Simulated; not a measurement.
# CuSn32O32 at 3 levels of theory: results, times and hardware

The system is a supercell of composition CuSn32O32 with a charge of +1 per cell. A run at the HSE06 level (65 atoms, 1×1×1 shifted k mesh) needed 14 s, on one NVIDIA H100 GPU and 4 threads of an AMD EPYC 7R13 (Zen 3). Every run below took under a minute.

Cell: 65 atoms, edges of 11.993, 11.993 and 10.659 Å, angles of 63.6°, 63.6° and 52.8°, 16.31 Å³ per atom. Single points with forces, run with an electronic-structure code. Settings: no spin polarisation. Hardware for each run: one NVIDIA H100 GPU and 4 threads of an AMD EPYC 7R13 (Zen 3).
- PBE (plane waves to 420 eV with PAW (an earlier set); 2×2×2 shifted mesh): 4.3 s; gap 0.36 eV, largest force 0.210 eV/Å
- r²SCAN (plane waves to 500 eV with PAW (an earlier set); 1×1×1 shifted mesh): 2.3 s; gap 0.45 eV, largest force 0.544 eV/Å
- HSE06 (plane waves to 420 eV with PAW (an earlier set); 1×1×1 shifted mesh): 14 s; gap 0.66 eV, largest force 0.769 eV/Å

No ratio to PBE is drawn for r²SCAN or HSE06, since the runs differ in settings. At one k point in this cell, the results of HSE06 may be off.

Each time is the wall time of a single run on a host shared with other jobs, which makes it rough. Other jobs may have used the GPU too. The times of the program are those of a development build of December 2026. Gaps lie between the cell's highest filled and lowest empty level on the k mesh. Results belong to these settings; their convergence is not shown here.
